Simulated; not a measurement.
# HfSiNH5OF2 at 2 levels of theory: results, times and hardware

HfSiNH5OF2 has 11 atoms, and is taken here as neutral and with spin multiplicity 1. A geometry optimisation at the PBE0/def2-SVP level (131 basis functions) needed 36 s, on 4 threads of an Arm Neoverse V2. Every run below took under a minute.

Neighbour distances at the start include: Hf–Si 3.33 Å, Hf–F 1.98 Å, Hf–O 2.07 Å, Hf–N 2.21 Å. Geometry optimisation, computed with an electronic-structure code. Settings: def2-SVP (131 functions); core potential. PBE0 took 36 s on 4 threads of an Arm Neoverse V2. Result: energy −669.67194 hartree, dipole 2.61 D.

Neighbour distances at the start include: Hf–Si 3.33 Å, Hf–F 1.98 Å, Hf–O 2.07 Å, Hf–N 2.21 Å. Geometry optimisation, run with an electronic-structure code. Settings: def2-SVP (131 functions); core potential. PBE took 23 s on 4 threads of an Intel Xeon at 2.8 GHz (Skylake/Cascade Lake). Result: energy −669.67800 hartree, dipole 2.52 D.

The PBE0 run was launched with `dft run input.yaml --threads 4 --pin off --max-ram 5120MiB --backend cpu --events-out ev --progress --plain --runs-dir out`.

Times are wall-clock times, each measured once on a host shared with other jobs, which makes it rough. The program was a development build of December 2026, and later builds may differ in speed. Unless noted, its times include a search for a lower state from other starts. The results hold for the settings shown, and need not be converged.
